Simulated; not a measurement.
# Timings for C5H10BFO: HF and r²SCAN

C5H10BFO (SMILES COBC1CCC1F) has 18 atoms, and is taken here as neutral and with spin multiplicity 1. A run at the r²SCAN-D4/def2-SVP level (162 basis functions) took 2.2 s, on 4 threads of an Arm Neoverse V2. Every run below took under ten seconds.

Neighbour distances include: C–F 1.38 Å, C–O 1.40 Å, B–O 1.33 Å, C–C 1.53 to 1.55 Å. Single points, computed with an electronic-structure code. Each run used 4 threads of an Arm Neoverse V2.

| Method | Basis | Energy (hartree) | Wall time | Notes |
| --- | --- | --- | --- | --- |
| r²SCAN-D4 | def2-SVP (162 functions) | −395.95535 | 2.2 s | no search from other starts |
| HF | STO-3G (50 functions) | −389.16098 | 0.18 s |  |

No cost ratio is given, since the runs differ in settings.

The r²SCAN-D4/def2-SVP run was launched with `dft run input.yaml --threads 4 --pin off --max-ram 7830MiB --events-out events.jsonl --progress --plain --runs-dir runs`.

Times are wall-clock times, each measured once on a shared host, where other jobs can slow it. The times of the program are those of a development build of December 2026. Unless noted, its times include a search for a lower state from other starts. The results hold for the settings shown, and need not be converged.
